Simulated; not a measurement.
# Ge2Te3: results and run times by method

Ge2Te3 has 5 atoms, and is taken here as neutral and with spin multiplicity 1. A run at the CCSD(T)/def2-SVP level (142 basis functions) took 58 s, on 4 threads of an Arm Neoverse V1, building on an earlier run. Every run below took under a minute.

Neighbour distances: Te–Te 2.78 Å, Ge–Te 2.67 to 2.88 Å. Single points, computed with an electronic-structure code. Settings: no search from other starts. Each one ran with 4 threads of an Arm Neoverse V1.

| Method | Basis | Energy (hartree) | Correlation energy (hartree) | HOMO–LUMO gap (eV) | Dipole (D) | Wall time | Notes |
| --- | --- | --- | --- | --- | --- | --- | --- |
| PBE-D4 | def2-TZVP (246 functions) | −4957.63831 | – | 1.48 | 1.55 | 5.5 s | core potential; started from an earlier run; also forces |
| revPBE-D4 | def2-TZVP (246 functions) | −4958.10251 | – | 1.50 | – | 4.1 s | core potential; started from an earlier run |
| r²SCAN-D4 | def2-TZVP (246 functions) | −4958.54904 | – | 1.74 | – | 9.5 s | core potential; started from an earlier run |
| HF | STO-3G (117 functions) | −23745.04059 | – | 8.52 | – | 2.5 s |  |
| BHLYP-D4 | def2-TZVP (246 functions) | −4958.04829 | – | 4.61 | – | 15 s | core potential; started from an earlier run |
| CAM-B3LYP-D4 | def2-TZVP (246 functions) | −4958.46114 | – | 5.09 | – | 12 s | core potential; started from an earlier run |
| PBE0-D4 | def2-TZVP (246 functions) | −4957.77647 | – | 3.06 | – | 13 s | core potential; started from an earlier run |
| MP2 | def2-TZVP (246 functions) | −4953.73169 | −1.86220 | – | – | 13 s | 30 frozen orbitals; core potential; started from an earlier run |
| CCSD(T) | def2-SVP (142 functions) | −4952.13547 | −0.82734 | – | – | 58 s | 30 frozen orbitals; core potential; started from an earlier run |

No ratio to PBE-D4/def2-TZVP is drawn for the higher levels, since the runs differ in settings.

The CCSD(T)/def2-SVP run was launched with `dft run in.yaml --threads 4 --pin off --events-out ev --progress --plain --max-ram 4787MiB`.

Each time is the wall time of a single run on a shared host, where other jobs can slow it. The program was a development build of December 2026, and later builds may differ in speed. Results belong to these settings; their convergence is not shown here.
